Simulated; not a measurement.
# C4H12IN: results and run times by method

C4H12IN has 18 atoms, and is taken here with a charge of −1 and with spin multiplicity 2. A run at the B3LYP-D4/def2-TZVPD level (352 basis functions) needed 31 s, on 4 threads of an Arm Neoverse V1, building on an earlier run. Every run below took under a minute.

Neighbour distances: C–N 1.49 to 1.51 Å, C–H 1.11 to 1.12 Å. No bond of normal length joins C4H12N and I, which come within 2.65 Å. Single points, computed with an electronic-structure code. Settings: def2-TZVPD (352 functions); unrestricted; no search from other starts; core potential. Each one ran with 4 threads of an Arm Neoverse V1.

| Method | Energy (hartree) | Wall time | Notes |
| --- | --- | --- | --- |
| PBE-D4 | −511.86860 | 16 s | started from an earlier run |
| B3LYP-D4 | −512.29729 | 31 s | started from an earlier run |
| PBE0-D4 | −511.92468 | 36 s |  |

No ratio to PBE-D4 is drawn for B3LYP-D4 or PBE0-D4, because of different settings or a start from an earlier run. The highest filled level lies above zero in at least one run, where the extra charge is then held only by the finite basis.

The B3LYP-D4 run was launched with `dft run in.yaml --threads 4 --pin off --events-out ev --progress --plain --max-ram 4787MiB`.

Each time is the wall time of a single run on a shared host, where other jobs can slow it. The times of the program are those of a development build of December 2026. Results belong to these settings; their convergence is not shown here.
